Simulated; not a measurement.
# The cost of calculations on SiBr2

SiBr2 (SMILES Br[Si]Br) has 3 atoms, and is taken here as neutral and with spin multiplicity 3, which need not be its ground state. A run at the CCSD(T)/def2-SVPD level (106 basis functions) finished in 59 s, on 1 thread of an Arm Neoverse V2.

Neighbour distances: Si–Br 2.25 Å. Single points, computed with an electronic-structure code. Settings: def2-SVPD (106 functions); unrestricted. Hardware for each run: 1 thread of an Arm Neoverse V2.

| Method | Energy (hartree) | Correlation energy (hartree) | Wall time | Notes |
| --- | --- | --- | --- | --- |
| PBE | −5436.16294 | – | 25 s |  |
| revPBE | −5436.58155 | – | 25 s |  |
| r²SCAN | −5437.04391 | – | 32 s |  |
| HF | −5433.05625 | – | 6.0 s |  |
| B3LYP | −5437.14717 | – | 17 s |  |
| PBE0 | −5436.36470 | – | 18 s |  |
| ωB97M-V | −5436.77175 | – | 2.3 min |  |
| B2PLYP | −5436.15883 | – | 22 s | 23 frozen orbitals |
| MP2 | −5433.58658 | −0.53034 | 6.3 s | 23 frozen orbitals |
| RPA@PBE | −5433.81164 | −0.79622 | 41 s | 23 frozen orbitals |
| CCSD(T) | −5433.61321 | −0.55697 | 59 s | 23 frozen orbitals |

No ratio to PBE is drawn for the higher levels, because of different settings or searches for a lower state. MP2 gives 95 % of the correlation energy of CCSD(T).

The CCSD(T) run was launched with `dft run in.yaml --threads 1 --pin off --max-ram 2610MiB --events-out events.jsonl --progress --plain --runs-dir runs`.

Times are wall-clock times, each measured once on a host shared with other jobs, which makes it rough. The times of the program are those of a development build of December 2026. Unless noted, its times include a search for a lower state from other starts. Results belong to these settings; their convergence is not shown here.
